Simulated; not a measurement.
The cost of calculations on C4H2F2Zr

C4H2F2Zr (SMILES C#[C][Zr]([F])([F])[C]#C) has 9 atoms, and is taken here as neutral and with spin multiplicity 1. A run at the CCSD(T)/def2-TZVPP level (270 basis functions) needed 8.9 min, on 4 threads of an Arm Neoverse V1.

Neighbour distances: Zr–F 1.89 Å, Zr–C 2.17 Å, C–C 1.22 Å, C–H 1.07 Å. Single points, run with an electronic-structure code. Settings: core potential. Hardware for each run: 4 threads of an Arm Neoverse V1.

Method        Basis                       Energy (hartree)  Correlation energy (hartree)  HOMO–LUMO gap (eV)  Dipole (D)  Wall time  Notes
LDA           def2-TZVPP (270 functions)  −397.77544        –                             3.88                –           2.2 s
revPBE-D4     def2-TZVPP (270 functions)  −400.53470        –                             3.96                –           2.9 s
B97M-V        def2-TZVPP (270 functions)  −400.53077        –                             4.31                –           15 s
r²SCAN-D4     def2-TZVPP (270 functions)  −400.43513        –                             4.31                1.74        7.5 s      also forces
CAM-B3LYP-D4  def2-TZVPP (270 functions)  −400.41799        –                             8.23                –           4.8 s
HSE06-D4      def2-TZVPP (270 functions)  −400.16692        –                             5.10                –           4.2 s
PBE0-D4       def2-TZVPP (270 functions)  −400.18482        –                             5.87                –           3.9 s
B2PLYP        def2-TZVPP (270 functions)  −400.27058        –                             –                   –           8.5 s      6 frozen orbitals
MP2           def2-QZVPP (483 functions)  −399.86556        −1.57172                      –                   –           25 s       6 frozen orbitals
RPA@PBE       def2-TZVPP (270 functions)  −400.36358        −2.18736                      –                   –           8.5 s      6 frozen orbitals
CCSD(T)       def2-TZVPP (270 functions)  −399.78272        −1.50806                      –                   –           8.9 min    6 frozen orbitals

With matching settings and hardware, B2PLYP/def2-TZVPP took about 3.8 times as long as LDA/def2-TZVPP, RPA@PBE/def2-TZVPP about 3.8 times and CCSD(T)/def2-TZVPP about 240 times. No ratio to LDA/def2-TZVPP is drawn for r²SCAN-D4/def2-TZVPP or MP2/def2-QZVPP, since the runs differ in settings.

The CCSD(T)/def2-TZVPP run was launched with:
    dft run in.yaml --threads 4 --pin off --events-out ev --progress --plain --max-ram 11315MiB

Times are wall-clock times, each measured once on a shared host, where other jobs can slow it. The times of the program are those of a development build of December 2026. Unless noted, its times include a search for a lower state from other starts. The results hold for the settings shown, and need not be converged.
